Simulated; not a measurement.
# Timings for Li5H10: PBE, PBE0 and more

Li5H10 has 15 atoms, and is taken here as neutral and with spin multiplicity 2. A run at the PBE0-D4/def2-TZVPD level (175 basis functions) finished in 3.6 s, on 4 threads of an Arm Neoverse V2, building on an earlier run.

Neighbour distances: Li–Li 2.34 to 2.75 Å, Li–H 1.73 to 1.99 Å, H–H 0.76 to 0.77 Å. No bond of normal length joins Li5H8 and H2, which come within 2.04 Å. Single points, run with an electronic-structure code. Settings: def2-TZVPD (175 functions); unrestricted; no search from other starts; started from an earlier run. Each one ran with 4 threads of an Arm Neoverse V2.

| Method | Energy (hartree) | Wall time |
| --- | --- | --- |
| PBE-D4 | −43.37403 | 2.9 s |
| r²SCAN-D4 | −43.47863 | 5.5 s |
| PBE0-D4 | −43.39409 | 3.6 s |

No ratio to PBE-D4 is drawn for r²SCAN-D4 or PBE0-D4, because of a start from an earlier run.

The PBE0-D4 run was launched with `dft run in.yaml --threads 4 --pin off --events-out ev --progress --plain --max-ram 3916MiB`.

Times are wall-clock times, each measured once on a shared host, where other jobs can slow it. The program was a development build of December 2026, and later builds may differ in speed. Results belong to these settings; their convergence is not shown here.
